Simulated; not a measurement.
# C2H4OSi: results and run times by method

C2H4OSi has 8 atoms, and is taken here as neutral and with spin multiplicity 1. A run at the CCSD(T)/def2-TZVPP level (191 basis functions) needed 57 s, on 2 threads of an Arm Neoverse V2. Every run below took under a minute.

Neighbour distances include: Si–O 2.10 Å, Si–C 1.74 Å, C–O 1.47 Å, C–C 1.48 Å. Single points, run with an electronic-structure code. Settings: def2-TZVPP (191 functions). Each run used 2 threads of an Arm Neoverse V2.

| Method | Energy (hartree) | Correlation energy (hartree) | HOMO–LUMO gap (eV) | Wall time | Notes |
| --- | --- | --- | --- | --- | --- |
| PBE-D4 | −442.99352 | – | – | 2.2 s |  |
| r²SCAN-D4 | −443.20352 | – | – | 5.5 s |  |
| B3LYP-D4 | −443.35003 | – | – | 3.3 s |  |
| PBE0-D4 | −443.02351 | – | 4.85 | 3.3 s |  |
| ωB97M-V | −443.24244 | – | – | 10 s |  |
| CCSD(T) | −442.57010 | −0.73671 | – | 57 s | 8 frozen orbitals |

With matching settings and hardware, r²SCAN-D4 took about 2.5 times as long as PBE-D4, ωB97M-V about 4.5 times and CCSD(T) about 26 times.

The CCSD(T) run was launched with `dft run in.yaml --threads 2 --pin off --events-out ev --progress --plain --max-ram 4352MiB`.

Each time is the wall time of a single run on a host shared with other jobs, which makes it rough. The times of the program are those of a development build of December 2026. Unless noted, its times include a search for a lower state from other starts. Results belong to these settings; their convergence is not shown here.
